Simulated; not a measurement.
# Zn31S32 at 2 levels of theory: results, times and hardware

The system is a supercell of composition Zn31S32. A run at the HSE06 level (63 atoms, 1×1×1 shifted k mesh) needed 50 s, on one NVIDIA H100 GPU and 4 threads of an AMD EPYC 7R13 (Zen 3). Every run below took under a minute.

Cell: 63 atoms, edges of 10.713 Å, angles of 90°, 19.51 Å³ per atom. Single point with forces, populations and analysis of states, run with an electronic-structure code. Settings: plane waves to 420 eV with PAW; a 1×1×1 shifted k mesh; no spin polarisation; symmetry off. HSE06 took 50 s on one NVIDIA H100 GPU and 4 threads of an AMD EPYC 7R13 (Zen 3). Result: largest force 0.124 eV/Å.

At one k point in this cell, the results of HSE06 may be off.

Starting cell: 63 atoms, edges of 10.713 Å, angles of 90°, 19.51 Å³ per atom. Its atoms' positions may differ from those above. Relaxation of the atoms, computed with an electronic-structure code. Further output: populations. Settings: plane waves to 420 eV with PAW; a 1×1×1 shifted k mesh; no spin polarisation; symmetry off. PBEsol took 8.2 s on one NVIDIA H100 GPU and 4 threads of an AMD EPYC 7R13 (Zen 3). Result: no gap.

The HSE06 run was launched with `dft run in.yaml --threads 4 --pin off --max-ram 42750MiB --runs-dir r --events-out ev --progress --plain --backend cuda --devices 0, --max-vram 37GiB`.

Times are wall-clock times, each measured once on a host shared with other jobs, which makes it rough. Other jobs may have used the GPU too. The times of the program are those of a development build of December 2026. The 1×1×1 mesh is coarse, and a denser one would cost more. Results belong to these settings; their convergence is not shown here.
